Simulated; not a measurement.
# Ga6Al at 7 levels of theory: results, times and hardware

Ga6Al has 7 atoms, and is taken here as neutral and with spin multiplicity 2. A run at the RPA@PBE/def2-SVP level (210 basis functions) finished in 28 s, on 4 threads of an Intel Xeon Platinum 8259CL (Cascade Lake), building on an earlier run. Every run below took under five minutes.

Neighbour distances: Ga–Ga 2.52 to 2.84 Å, Ga–Al 2.53 to 2.82 Å. Single points, run with an electronic-structure code. Settings: unrestricted; no search from other starts. Hardware for each run: 4 threads of an Intel Xeon Platinum 8259CL (Cascade Lake).

| Method | Basis | Energy (hartree) | Correlation energy (hartree) | Wall time | Notes |
| --- | --- | --- | --- | --- | --- |
| PBE-D4 | def2-SVP (210 functions) | −11788.29862 | – | 11 s | started from an earlier run |
| r²SCAN-D4 | def2-TZVP (325 functions) | −11791.61294 | – | 61 s | started from an earlier run |
| HF | STO-3G (117 functions) | −11645.18620 | – | 2.8 min |  |
| PBE0-D4 | def2-SVP (210 functions) | −11788.51935 | – | 31 s | started from an earlier run |
| B2PLYP | def2-TZVP (325 functions) | −11789.39464 | – | 2.0 min | 59 frozen orbitals; started from an earlier run |
| MP2 | def2-SVP (210 functions) | −11781.22321 | −1.37189 | 57 s | 59 frozen orbitals; started from an earlier run |
| RPA@PBE | def2-SVP (210 functions) | −11781.60745 | −1.88206 | 28 s | 59 frozen orbitals; started from an earlier run |

No ratio to PBE-D4/def2-SVP is drawn for the higher levels, because of different settings or a start from an earlier run. ⟨S²⟩ of the unrestricted determinant reaches 6.03, against 0.75 for a pure spin state.

The RPA@PBE/def2-SVP run was launched with `dft run in.yaml --threads 4 --pin off --events-out ev --progress --plain --max-ram 6963MiB`.

Times are wall-clock times, each measured once on a shared host, where other jobs can slow it. The times of the program are those of a development build of December 2026. Results belong to these settings; their convergence is not shown here.
